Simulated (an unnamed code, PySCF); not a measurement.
# Timings for C5H5N: r²SCAN, CCSD(T) and more

C5H5N (SMILES N=C1C=CC=C1) has 11 atoms, and is taken here as neutral and with spin multiplicity 1. A run at the CCSD(T)/def2-SVP level (109 basis functions) needed 13 s in the unnamed code, on 2 threads of an Arm Neoverse V1.

Neighbour distances: C–N 1.29 Å, C–C 1.36 to 1.49 Å, N–H 1.04 Å, C–H 1.10 Å. Single points, run with the unnamed code. Hardware for each run: 2 threads of an Arm Neoverse V1.
- MP2 (def2-TZVPP, 256 functions; 6 frozen orbitals): 7.8 s; energy −247.71098 hartree, correlation energy −0.98206 hartree
- CCSD(T) (def2-SVP, 109 functions; 6 frozen orbitals): 13 s; energy −247.34112 hartree, correlation energy −0.88789 hartree

No cost ratio is given, since the runs differ in settings.

Another geometry was used too. Neighbour distances: C–N 1.26 Å, C–C 1.34 to 1.48 Å, N–H 1.02 Å, C–H 1.07 to 1.08 Å. NMR calculation, run with PySCF 2.14.0 (with in-house routines). Settings: pcSseg-1 (127 functions); density fitting; continuum solvent, chloroform. mPW1PW91 result: mean C shielding 36.6 ppm, mean H shielding 24.01 ppm, HOMO–LUMO gap 4.41 eV.

Neighbour distances: C–N 1.26 Å, C–C 1.34 to 1.48 Å, N–H 1.02 Å, C–H 1.07 to 1.08 Å. Single point, run with the unnamed code. Settings: def2-SVP (109 functions); no search from other starts. r²SCAN-D4 took 2.1 s on 2 threads of an Arm Neoverse V1. Result: energy −247.89935 hartree.

The CCSD(T)/def2-SVP run was launched with `dft run input.yaml --threads 2 --pin off --max-ram 4350MiB --events-out events.jsonl --progress --plain --runs-dir runs`.

Each time is the wall time of a single run on a host shared with other jobs, which makes it rough. The times of the unnamed code are those of a development build of December 2026. Unless noted, its times include a search for a lower state from other starts. The results hold for the settings shown, and need not be converged.
